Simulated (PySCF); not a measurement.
# C3H4N2S at 3 levels of theory: results, times and hardware

C3H4N2S (SMILES Nc1nccs1) has 10 atoms, and is taken here as neutral and with spin multiplicity 1. An NMR calculation at the PBE0/pcSseg-2 level (279 basis functions) took 31 s in PySCF, on 1 thread of an Arm Neoverse V1.

Neighbour distances include: C–S 1.73 to 1.75 Å, C–N 1.30 to 1.37 Å, C–C 1.36 Å, N–H 1.01 Å. NMR calculations, computed with PySCF 2.14.0 (with in-house routines). Settings: pcSseg-2 (279 functions); density fitting.

| Method | Mean C shielding (ppm) | Mean H shielding (ppm) | HOMO–LUMO gap (eV) | Wall time | Hardware |
| --- | --- | --- | --- | --- | --- |
| BP86 | 34.6 | 25.68 | 3.98 | 34 s | 1 thread, Arm Neoverse V2 |
| PBE | 34.8 | 25.61 | 3.97 | 36 s | 1 thread, Arm Neoverse V2 |
| PBE0 | 36.0 | 25.61 | 5.91 | 31 s | 1 thread, Arm Neoverse V1 |

No ratio to PBE is drawn for PBE0, since the runs differ in hardware.

Times are wall-clock times, each measured once on a shared host, where other jobs can slow it. Results belong to these settings; their convergence is not shown here.
